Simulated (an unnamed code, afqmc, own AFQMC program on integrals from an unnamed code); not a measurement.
# Timings for WH: PBE and more

WH has 2 atoms, and is taken here as neutral and with spin multiplicity 2. A run at the AFQMC/HF/def2-TZVP level (46 basis functions) finished in afqmc, building on an earlier run.

Neighbour distances: W–H 1.68 Å. Single points, run with the unnamed code. Settings: unrestricted; core potential.

| Method | Basis | Energy (hartree) | Correlation energy (hartree) | Dipole (D) | Wall time | Hardware | Notes |
| --- | --- | --- | --- | --- | --- | --- | --- |
| PBE | def2-TZVPP (70 functions) | −67.52941 | – | – | 16 s | 1 thread, Arm Neoverse V2 |  |
| B97M-V | def2-TZVPP (70 functions) | −67.48137 | – | – | 1.8 min | 1 thread, Arm Neoverse V2 |  |
| r²SCAN | def2-TZVPP (70 functions) | −67.53613 | – | 1.61 | 34 s | 1 thread, Arm Neoverse V2 | also forces |
| HF | def2-TZVPP (70 functions) | −66.84023 | – | – | 4.7 s | 1 thread, Arm Neoverse V2 |  |
| B3LYP | def2-TZVPP (70 functions) | −67.52599 | – | – | 21 s | 1 thread, Arm Neoverse V2 |  |
| r²SCANh | def2-TZVPP (70 functions) | −67.51505 | – | – | 42 s | 1 thread, Arm Neoverse V2 |  |
| ωB97M-V | def2-TZVPP (70 functions) | −67.39407 | – | 1.70 | 1.8 min | 1 thread, Arm Neoverse V2 | also forces |
| B2PLYP | def2-TZVPP (70 functions) | −67.29465 | – | – | 16 s | 1 thread, Arm Neoverse V2 | 4 frozen orbitals |
| B2PLYP | def2-QZVPP (111 functions) | −67.29877 | – | – | 22 s | 1 × NVIDIA H100 + 2 threads, AMD EPYC 7R13 (Zen 3) | 4 frozen orbitals |
| MP2 | def2-TZVP (46 functions) | −67.11256 | −0.27652 | – | 2.9 s | 1 thread, Arm Neoverse V2 | no frozen orbitals |
| RPA@PBE | def2-TZVPP (70 functions) | −67.09429 | −0.27164 | – | 22 s | 1 thread, Arm Neoverse V2 | 4 frozen orbitals |

No ratio to PBE/def2-TZVPP is drawn for the higher levels, because of different hardware or settings or searches for a lower state. ⟨S²⟩ of the unrestricted determinant reaches 2.60, against 0.75 for a pure spin state.

The geometry is the same as above. Single point, run with afqmc (an in-house AFQMC program). Settings: def2-TZVP (46 functions); restricted open-shell; 7 correlated electrons; integrals made beforehand. AFQMC/HF (phaseless, with the HF trial state; statistical error 2.15 millihartree) result: energy −66.93483 hartree.

The AFQMC/HF/def2-TZVP run was launched with `afqmc ham --method phaseless --trial hf --walkers 120 --populations 1 --least-time 40 --time-step 0.005 --steps-per-block 20 --equilibration-blocks 160 --max-blocks 600 --target-error 0.0009600000000000001 --factor-cut 1e-05 --start spin_pure --seed 3947 --taylor-order 6`.

Times are wall-clock times, each measured once on a shared host, where other jobs can slow it. Other jobs may have used the GPU too. The unnamed code was a development build of December 2026, and later builds may differ in speed. Unless noted, its times include a search for a lower state from other starts. Results belong to these settings; their convergence is not shown here.
